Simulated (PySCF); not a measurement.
# C6H11NO: results and run times by method

C6H11NO (SMILES C=CN(C)C(=C)OC) has 19 atoms, and is taken here as neutral and with spin multiplicity 1. An NMR calculation at the PBE0/pcSseg-1 level (191 basis functions) took 27 s in PySCF, on 1 thread of an Arm Neoverse V1.

Neighbour distances: C–O 1.37 to 1.40 Å, C–N 1.38 to 1.44 Å, C–C 1.33 Å, C–H 1.07 to 1.09 Å. NMR calculations, run with PySCF 2.14.0 (with in-house routines). Settings: pcSseg-1 (191 functions); density fitting. Each run used 1 thread of an Arm Neoverse V1.
- KT2 (also field gradients and a triplet excitation): 46 s; mean C shielding 100.0 ppm, mean H shielding 27.91 ppm, HOMO–LUMO gap 4.21 eV
- PBE0 (continuum solvent, chloroform): 27 s; mean C shielding 95.6 ppm, mean H shielding 27.85 ppm, HOMO–LUMO gap 6.14 eV

No ratio is drawn from the two times, since the runs differ in settings.

Each time is the wall time of a single run on a host shared with other jobs, which makes it rough. Results belong to these settings; their convergence is not shown here.
